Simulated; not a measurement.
# CH4AlNSi at 6 levels of theory: results, times and hardware

CH4AlNSi has 8 atoms, and is taken here as neutral and with spin multiplicity 1. A run at the CCSD(T)/def2-TZVPP level (202 basis functions) took 55 s, on 2 threads of an Arm Neoverse V1. Every run below took under a minute.

Neighbour distances include: Al–Si 2.46 Å, Si–N 1.57 Å, Al–C 1.94 Å, Al–H 1.58 Å. Single points, run with an electronic-structure code. Settings: def2-TZVPP (202 functions). Each one ran with 2 threads of an Arm Neoverse V1.

| Method | Energy (hartree) | Correlation energy (hartree) | HOMO–LUMO gap (eV) | Wall time | Notes |
| --- | --- | --- | --- | --- | --- |
| PBE-D4 | −626.75126 | – | – | 2.4 s |  |
| r²SCAN-D4 | −627.03538 | – | – | 5.5 s |  |
| B3LYP-D4 | −627.19861 | – | – | 3.0 s |  |
| PBE0-D4 | −626.79005 | – | 3.94 | 3.3 s |  |
| ωB97M-V | −627.05806 | – | – | 12 s |  |
| CCSD(T) | −626.07234 | −0.64873 | – | 55 s | 12 frozen orbitals |

With matching settings and hardware, r²SCAN-D4 took about 2.3 times as long as PBE-D4, ωB97M-V about 4.9 times and CCSD(T) about 23 times.

The CCSD(T) run was launched with `dft run in.yaml --threads 2 --pin off --events-out ev --progress --plain --max-ram 4352MiB`.

Each time is the wall time of a single run on a shared host, where other jobs can slow it. The times of the program are those of a development build of December 2026. Unless noted, its times include a search for a lower state from other starts. Results belong to these settings; their convergence is not shown here.
